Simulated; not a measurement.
# How long does RPA@PBE take for Ag4Cu3?

Ag4Cu3 has 7 atoms, and is taken here with a charge of +1 and with spin multiplicity 1. A run at the RPA@PBE/def2-TZVP level (295 basis functions) took 36 s, on 4 threads of an Arm Neoverse V2, building on an earlier run. Every run below took under five minutes.

Neighbour distances: Ag–Ag 2.66 to 2.79 Å, Ag–Cu 2.48 to 2.65 Å, Cu–Cu 2.36 to 2.40 Å. Single points, computed with an electronic-structure code. Settings: no search from other starts. Hardware for each run: 4 threads of an Arm Neoverse V2.

| Method | Basis | Energy (hartree) | Correlation energy (hartree) | HOMO–LUMO gap (eV) | Wall time | Notes |
| --- | --- | --- | --- | --- | --- | --- |
| PBE-D4 | def2-TZVP (295 functions) | −5508.88704 | – | 1.21 | 12 s | core potential; started from an earlier run; also forces |
| r²SCAN-D4 | def2-TZVP (295 functions) | −5509.70418 | – | 1.35 | 21 s | core potential; started from an earlier run |
| HF | STO-3G (162 functions) | −25447.58550 | – | 5.94 | 71 s |  |
| LC-ωPBE | def2-TZVP (295 functions) | −5508.91806 | – | 6.39 | 14 s | core potential; started from an earlier run |
| PBE0-D4 | def2-TZVP (295 functions) | −5508.76911 | – | 2.58 | 25 s | core potential; started from an earlier run |
| PBE-QIDH | def2-TZVP (295 functions) | −5507.38862 | – | – | 38 s | 27 frozen orbitals; core potential; started from an earlier run |
| MP2 | def2-TZVP (295 functions) | −5504.46637 | −3.31615 | – | 24 s | 27 frozen orbitals; core potential; started from an earlier run |
| RPA@PBE | def2-TZVP (295 functions) | −5505.06899 | −4.17570 | – | 36 s | 27 frozen orbitals; core potential; started from an earlier run |

No ratio to PBE-D4/def2-TZVP is drawn for the higher levels, since the runs differ in settings.

The RPA@PBE/def2-TZVP run was launched with `dft run in.yaml --threads 4 --pin off --events-out ev --progress --plain --max-ram 4787MiB`.

Times are wall-clock times, each measured once on a host shared with other jobs, which makes it rough. The times of the program are those of a development build of December 2026. The results hold for the settings shown, and need not be converged.
